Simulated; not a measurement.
# How long does r²SCAN take for AcO?

The system is a crystal of composition AcO. A run at the r²SCAN level (2 atoms, 12×12×12 k mesh) took 2.9 s, on 2 threads of an Intel Xeon 6975P-C (Granite Rapids). Every run below took under ten seconds.

Cell: 2 atoms, space group Fm-3m, edges of 3.796 Å, angles of 60°, 19.35 Å³ per atom. Single points with forces and stress, computed with an electronic-structure code. Settings: plane waves to 600 eV with PAW; no spin polarisation. Each one ran with 2 threads of an Intel Xeon 6975P-C (Granite Rapids).

| Method | k mesh | Gap (eV) | Pressure (GPa) | Wall time |
| --- | --- | --- | --- | --- |
| PBE | 6×6×6 | none | 0.0 | 0.55 s |
| r²SCAN | 12×12×12 | none | −0.3 | 2.9 s |

No ratio is drawn from the two times, since the runs differ in settings.

The r²SCAN run was launched with `dft run input.yaml --threads 2 --pin off --max-ram 3072MiB --backend cpu --events-out ev --progress --plain --runs-dir out`.

Times are wall-clock times, each measured once on a host shared with other jobs, which makes it rough. The times of the program are those of a development build of December 2026. Results belong to these settings; their convergence is not shown here.
